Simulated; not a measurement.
How long does CCSD(T) take for CH3BBrClO?

CH3BBrClO has 8 atoms, and is taken here as neutral and with spin multiplicity 1. A run at the CCSD(T)/def2-TZVPP level (225 basis functions) finished in 21 s, on 8 threads of an Intel Xeon 6975P-C (Granite Rapids).

Neighbour distances include: B–Br 1.92 Å, B–Cl 1.76 Å, C–O 1.42 Å, B–O 1.33 Å. The geometry need not be a minimum. Single points, computed with an electronic-structure code. Each run used 8 threads of an Intel Xeon 6975P-C (Granite Rapids).

Method     Basis                       Energy (hartree)  Correlation energy (hartree)  HOMO–LUMO gap (eV)  Wall time  Notes
LDA        def2-TZVPP (225 functions)  −3168.30532       –                             –                   0.55 s
PBE-D4     def2-TZVPP (225 functions)  −3173.79069       –                             –                   0.70 s
B97M-V     def2-TZVPP (225 functions)  −3173.94267       –                             –                   2.2 s
r²SCAN-D4  def2-TZVPP (225 functions)  −3174.41369       –                             –                   1.2 s
HF         STO-3G (45 functions)       −3136.76393       –                             –                   0.10 s
B3LYP-D4   def2-TZVPP (225 functions)  −3174.59279       –                             –                   0.95 s
PBE0-D4    def2-TZVPP (225 functions)  −3173.92739       –                             7.87                1.1 s
ωB97M-V    def2-TZVPP (225 functions)  −3174.31667       –                             –                   2.4 s
PBE-QIDH   def2-TZVPP (225 functions)  −3173.51153       –                             –                   2.0 s      17 frozen orbitals
MP2        def2-QZVPP (420 functions)  −3172.68319       −1.34184                      –                   6.0 s      17 frozen orbitals
RPA@PBE    def2-TZVPP (225 functions)  −3172.73239       −1.51967                      –                   2.0 s      17 frozen orbitals
CCSD(T)    def2-TZVPP (225 functions)  −3172.31409       −1.04114                      –                   21 s       17 frozen orbitals

With matching settings and hardware, PBE-QIDH/def2-TZVPP took about as long as B97M-V/def2-TZVPP, RPA@PBE/def2-TZVPP about as long and CCSD(T)/def2-TZVPP about 9.7 times as long. No ratio to B97M-V/def2-TZVPP is drawn for B3LYP-D4/def2-TZVPP or MP2/def2-QZVPP, because of different settings or a very short run.

The CCSD(T)/def2-TZVPP run was launched with:
    dft run in.yaml --threads 8 --pin off --events-out ev --progress --plain --max-ram 19148MiB

Each time is the wall time of a single run on a shared host, where other jobs can slow it. The times of the program are those of a development build of December 2026. Unless noted, its times include a search for a lower state from other starts. Results belong to these settings; their convergence is not shown here.
